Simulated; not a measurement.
# How long does r²SCAN take for PbSn3S4?

The system is a crystal of composition PbSn3S4. A run at the r²SCAN level (8 atoms, 6×6×6 k mesh) took 24 s, on 2 threads of an Arm Neoverse V1. Every run below took under a minute.

Cell: 8 atoms, space group I4/mmm, edges of 7.169 Å, angles of 131.8°, 131.8° and 70.6°, 25.09 Å³ per atom. Single points with forces and stress, computed with an electronic-structure code. Settings: a 6×6×6 k mesh; no spin polarisation. Each one ran with 2 threads of an Arm Neoverse V1.

| Method | Basis | Gap (eV) | Pressure (GPa) | Wall time | Notes |
| --- | --- | --- | --- | --- | --- |
| PBE | PAW, 420 eV | 0.23 | 1.0 | 13 s | also bands on a path |
| r²SCAN | PAW, 500 eV | 0.09 | 0.0 | 24 s |  |

No ratio is drawn from the two times, since the runs differ in settings.

The r²SCAN run was launched with `dft run input.yaml --threads 2 --pin off --max-ram 3686MiB --backend cpu --events-out ev --progress --plain --runs-dir out`.

Each time is the wall time of a single run on a shared host, where other jobs can slow it. The times of the program are those of a development build of December 2026. Gaps are read on the k mesh, which can miss the band edges. The results hold for the settings shown, and need not be converged.
